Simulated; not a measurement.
# How long does r²SCAN take for ScSi2?

The system is a crystal of composition ScSi2. A run at the r²SCAN level (6 atoms, 8×6×6 k mesh) needed 69 s, on 1 thread of an Arm Neoverse N1. Every run below took under five minutes.

Cell: 6 atoms, space group Pmmn, edges of 3.672, 5.853 and 5.167 Å, angles of 90°, 18.50 Å³ per atom. Single points with forces and stress, run with an electronic-structure code. Settings: an 8×6×6 k mesh; no spin polarisation. Hardware for each run: 1 thread of an Arm Neoverse N1.

| Method | Basis | Gap (eV) | Pressure (GPa) | Largest force (eV/Å) | Wall time | Notes |
| --- | --- | --- | --- | --- | --- | --- |
| PBE | PAW, 420 eV | none | 0.0 | 0.000 | 3.3 min | also bands on a path, DOS, Bader charges and populations |
| r²SCAN | PAW, 500 eV | none | −0.5 | 0.138 | 69 s |  |

No cost ratio is given, since the runs differ in settings.

The r²SCAN run was launched with `dft run input.yaml --threads 1 --pin off --max-ram 2560MiB --backend cpu --events-out ev --progress --plain --runs-dir out`.

Times are wall-clock times, each measured once on a shared host, where other jobs can slow it. The program was a development build of December 2026, and later builds may differ in speed. The results hold for the settings shown, and need not be converged.
